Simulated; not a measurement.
# The cost of calculations on Al2H4Br2

Al2H4Br2 (SMILES [AlH3-][Br+][AlH-]=[Br+]) has 8 atoms, and is taken here as neutral and with spin multiplicity 1. A run at the r²SCAN-D4/def2-SVP level (120 basis functions) finished in 1.3 s, on 2 threads of an Intel Xeon 6975P-C (Granite Rapids). Every run below took under ten seconds.

Neighbour distances: Al–Br 2.23 to 2.59 Å, Al–H 1.51 to 1.57 Å. Single points, run with an electronic-structure code. Hardware for each run: 2 threads of an Intel Xeon 6975P-C (Granite Rapids).
- r²SCAN-D4 (def2-SVP, 120 functions; no search from other starts): 1.3 s; energy −5634.81312 hartree, HOMO–LUMO gap 4.17 eV
- HF (STO-3G, 58 functions): 0.22 s; energy −5569.81426 hartree

No ratio is drawn from the two times, since the runs differ in settings.

The r²SCAN-D4/def2-SVP run was launched with `dft run input.yaml --threads 2 --pin off --max-ram 5220MiB --events-out events.jsonl --progress --plain --runs-dir runs`.

Each time is the wall time of a single run on a shared host, where other jobs can slow it. The program was a development build of December 2026, and later builds may differ in speed. Unless noted, its times include a search for a lower state from other starts. Results belong to these settings; their convergence is not shown here.
